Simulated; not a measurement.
# How long does CCSD(T) take for C5?

C5 has 5 atoms, and is taken here with a charge of −1 and with spin multiplicity 2. A run at the CCSD(T)/def2-TZVPPD level (185 basis functions) needed 6.9 min, on 4 threads of an Arm Neoverse V2, building on an earlier run. Every run below took under ten minutes.

Neighbour distances: C–C 1.30 to 1.31 Å. Single points, run with an electronic-structure code. Settings: unrestricted; no search from other starts; started from an earlier run. Hardware for each run: 4 threads of an Arm Neoverse V2.

| Method | Basis | Energy (hartree) | Correlation energy (hartree) | Wall time | Notes |
| --- | --- | --- | --- | --- | --- |
| PBE-D4 | def2-TZVPD (185 functions) | −190.14330 | – | 3.0 s |  |
| revPBE-D4 | def2-TZVPD (185 functions) | −190.35396 | – | 3.1 s |  |
| r²SCAN-D4 | def2-TZVPD (185 functions) | −190.26530 | – | 7.0 s | also forces |
| HF | def2-TZVPD (185 functions) | −189.18447 | – | 4.2 s |  |
| B3LYP-D4 | def2-TZVPD (185 functions) | −190.38919 | – | 4.3 s |  |
| CAM-B3LYP-D4 | def2-TZVPD (185 functions) | −190.26215 | – | 4.7 s |  |
| PBE0-D4 | def2-TZVPD (185 functions) | −190.13312 | – | 4.2 s |  |
| MP2 | def2-TZVPD (185 functions) | −189.84737 | −0.66290 | 5.5 s | 5 frozen orbitals |
| RPA@PBE | def2-TZVPD (185 functions) | −190.25591 | −1.13917 | 11 s | 5 frozen orbitals |
| CCSD(T) | def2-TZVPPD (185 functions) | −189.93982 | −0.75535 | 6.9 min | 5 frozen orbitals |

No ratio to PBE-D4/def2-TZVPD is drawn for the higher levels, because of different settings or a start from an earlier run. The highest filled level lies above zero in at least one run, where the extra charge is then held only by the finite basis. ⟨S²⟩ of the unrestricted determinant reaches 1.32, against 0.75 for a pure spin state. The T1 diagnostic reaches 0.055, so coupled cluster is less dependable here than usual.

The CCSD(T)/def2-TZVPPD run was launched with `dft run in.yaml --threads 4 --pin off --events-out ev --progress --plain --max-ram 3916MiB`.

Times are wall-clock times, each measured once on a shared host, where other jobs can slow it. The times of the program are those of a development build of December 2026. The results hold for the settings shown, and need not be converged.
